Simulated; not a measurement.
Timings for C3H9AlOSi: MP2 and CCSD(T)

C3H9AlOSi has 15 atoms, and is taken here as neutral and with spin multiplicity 1. A run at the CCSD(T)/def2-SVP level (137 basis functions) took 12 s, on 2 threads of an Intel Xeon 6975P-C (Granite Rapids). Every run below took under a minute.

Neighbour distances include: Al–Si 2.44 Å, Al–O 1.83 Å, Al–C 1.95 to 2.39 Å, C–O 1.31 Å. Single points, computed with an electronic-structure code. Hardware for each run: 2 threads of an Intel Xeon 6975P-C (Granite Rapids).

Method   Basis                       Energy (hartree)  Correlation energy (hartree)  Wall time  Notes
MP2      def2-TZVPP (334 functions)  −725.61677        −0.94792                      9.6 s      14 frozen orbitals
CCSD(T)  def2-SVP (137 functions)    −725.11677        −0.86041                      12 s       14 frozen orbitals

No cost ratio is given, since the runs differ in settings.

The CCSD(T)/def2-SVP run was launched with:
    dft run input.yaml --threads 2 --pin off --max-ram 5220MiB --events-out events.jsonl --progress --plain --runs-dir runs

Times are wall-clock times, each measured once on a shared host, where other jobs can slow it. The times of the program are those of a development build of December 2026. Unless noted, its times include a search for a lower state from other starts. Results belong to these settings; their convergence is not shown here.
